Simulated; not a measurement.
# Timings for NiNH3: PBE, CCSD(T) and more

NiNH3 has 5 atoms, and is taken here as neutral and with spin multiplicity 1. A run at the CCSD(T)/def2-TZVPP level (137 basis functions) took 47 s, on one NVIDIA H100 GPU and 2 threads of an AMD EPYC 7R13 (Zen 3).

Neighbour distances: Ni–N 1.84 Å, N–H 1.02 Å. Single points, computed with an electronic-structure code. Settings: def2-TZVPP (137 functions); unrestricted.

| Method | Energy (hartree) | Correlation energy (hartree) | Wall time | Hardware | Notes |
| --- | --- | --- | --- | --- | --- |
| LDA | −1561.78395 | – | 16 s | 1 × NVIDIA H100 + 2 threads, AMD EPYC 7R13 (Zen 3) |  |
| PBE | −1564.59645 | – | 23 s | 1 × NVIDIA H100 + 2 threads, AMD EPYC 7R13 (Zen 3) |  |
| r²SCAN | −1564.83934 | – | 17 s | 1 × NVIDIA H100 + 2 threads, AMD EPYC 7R13 (Zen 3) |  |
| HF | −1563.00933 | – | 76 s | 1 thread, AMD EPYC 7R13 (Zen 3) |  |
| B3LYP | −1564.94057 | – | 14 s | 1 × NVIDIA H100 + 2 threads, AMD EPYC 7R13 (Zen 3) |  |
| PBE0 | −1564.58011 | – | 16 s | 1 × NVIDIA H100 + 2 threads, AMD EPYC 7R13 (Zen 3) |  |
| ωB97M-V | −1564.76670 | – | 17 s | 1 × NVIDIA H100 + 2 threads, AMD EPYC 7R13 (Zen 3) |  |
| B2PLYP | −1564.55644 | – | 15 s | 1 × NVIDIA H100 + 2 threads, AMD EPYC 7R13 (Zen 3) | 10 frozen orbitals |
| RPA@PBE | −1563.91454 | −1.05451 | 18 s | 1 × NVIDIA H100 + 2 threads, AMD EPYC 7R13 (Zen 3) | 10 frozen orbitals |
| CCSD(T) | −1563.66708 | −0.65774 | 47 s | 1 × NVIDIA H100 + 2 threads, AMD EPYC 7R13 (Zen 3) | 10 frozen orbitals |

No ratio to PBE is drawn for the higher levels, because of searches for a lower state. ⟨S²⟩ of the unrestricted determinant reaches 0.97, against 0.00 for a pure spin state. The T1 diagnostic reaches 0.066, so coupled cluster is less dependable here than usual. A busy host probably lengthened several of these runs.

The CCSD(T) run was launched with `dft run in.yaml --threads 2 --pin off --events-out ev --progress --plain --max-ram 24576MiB --backend cuda --devices 0, --max-vram 18GiB`.

Each time is the wall time of a single run on a host shared with other jobs, which makes it rough. Other jobs may have used the GPU too. The times of the program are those of a development build of December 2026. Unless noted, its times include a search for a lower state from other starts. The results hold for the settings shown, and need not be converged.
